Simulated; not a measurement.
# Zn36CO36: results and run times by method

The system is a supercell of composition Zn36CO36. A run at the HSE06 level (73 atoms, 1×1×1 k mesh) took 2.1 min, on 8 threads of an Arm Neoverse V2, building on an earlier run. Every run below took under five minutes.

Cell: 73 atoms, edges of 9.840, 9.840 and 10.588 Å, angles of 90°, 90° and 120°, 12.16 Å³ per atom. Single points with forces, computed with an electronic-structure code. Settings: no spin polarisation. Hardware for each run: 8 threads of an Arm Neoverse V2.

| Method | Basis | k mesh | Gap (eV) | Largest force (eV/Å) | Wall time | Notes |
| --- | --- | --- | --- | --- | --- | --- |
| PBE | PAW (an earlier set), 420 eV | 2×2×2 shifted | 0.59 | 0.232 | 74 s | started from an earlier run; also populations and analysis of states |
| r²SCAN | PAW (an earlier set), 500 eV | 2×2×2 shifted | 0.61 | 0.394 | 1.9 min |  |
| HSE06 | PAW (an earlier set), 420 eV | 1×1×1 | 2.24 | 0.987 | 2.1 min | started from an earlier run; also populations and analysis of states |

No ratio to PBE is drawn for r²SCAN or HSE06, since the runs differ in settings. At one k point in this cell, the results of HSE06 may be off.

The HSE06 run was launched with `dft run input.yaml --threads 8 --pin off --max-ram 19783MiB --backend cpu --events-out ev --progress --plain --runs-dir out`.

Each time is the wall time of a single run on a shared host, where other jobs can slow it. The times of the program are those of a development build of December 2026. Gaps lie between the cell's highest filled and lowest empty level on the k mesh. The 1×1×1 mesh is coarse, and a denser one would cost more. The results hold for the settings shown, and need not be converged.
